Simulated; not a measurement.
CH2BSe: results and run times by method

CH2BSe has 5 atoms, and is taken here as neutral and with spin multiplicity 2. A run at the CCSD(T)/def2-TZVPP level (138 basis functions) needed 87 s, on 2 threads of an Arm Neoverse V2.

Neighbour distances: B–Se 1.75 Å, B–C 1.46 Å, C–H 1.08 Å. Single points, computed with an electronic-structure code. Settings: def2-TZVPP (138 functions); unrestricted. Hardware for each run: 2 threads of an Arm Neoverse V2.

Method     Energy (hartree)  Correlation energy (hartree)  Wall time  Notes
PBE-D4     −2465.25562       –                             3.6 s
r²SCAN-D4  −2465.65936       –                             7.0 s
B3LYP-D4   −2465.75589       –                             3.5 s
PBE0-D4    −2465.33946       –                             3.8 s
ωB97M-V    −2465.53649       –                             13 s
CCSD(T)    −2464.11227       −0.53954                      87 s       11 frozen orbitals

No ratio to PBE-D4 is drawn for the higher levels, because of different settings or searches for a lower state.

The CCSD(T) run was launched with:
    dft run in.yaml --threads 2 --pin off --events-out ev --progress --plain --max-ram 4352MiB

Times are wall-clock times, each measured once on a shared host, where other jobs can slow it. The times of the program are those of a development build of December 2026. Unless noted, its times include a search for a lower state from other starts. Results belong to these settings; their convergence is not shown here.
